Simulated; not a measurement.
The cost of calculations on B2H3O

B2H3O has 6 atoms, and is taken here as neutral and with spin multiplicity 2. A run at the CCSD(T)/def2-TZVPP level (135 basis functions) needed 24 s, on 2 threads of an Intel Xeon 6975P-C (Granite Rapids). Every run below took under a minute.

Neighbour distances: B–O 1.58 Å, B–B 1.62 Å, O–H 0.97 to 0.98 Å, B–H 1.19 Å. Single points, computed with an electronic-structure code. Settings: def2-TZVPP (135 functions); unrestricted. Hardware for each run: 2 threads of an Intel Xeon 6975P-C (Granite Rapids).

Method     Energy (hartree)  Correlation energy (hartree)  Wall time  Notes
PBE-D4     −126.40677        –                             5.0 s
r²SCAN-D4  −126.50359        –                             8.0 s
B3LYP-D4   −126.58720        –                             4.6 s
PBE0-D4    −126.41908        –                             6.0 s
ωB97M-V    −126.51386        –                             12 s
CCSD(T)    −126.29953        −0.45290                      24 s       3 frozen orbitals

No ratio to PBE-D4 is drawn for the higher levels, because of different settings or searches for a lower state. ⟨S²⟩ of the unrestricted determinant reaches 1.45, against 0.75 for a pure spin state. The T1 diagnostic reaches 0.058, so coupled cluster is less dependable here than usual.

The CCSD(T) run was launched with:
    dft run in.yaml --threads 2 --pin off --events-out ev --progress --plain --max-ram 4352MiB

Times are wall-clock times, each measured once on a host shared with other jobs, which makes it rough. The program was a development build of December 2026, and later builds may differ in speed. Unless noted, its times include a search for a lower state from other starts. The results hold for the settings shown, and need not be converged.
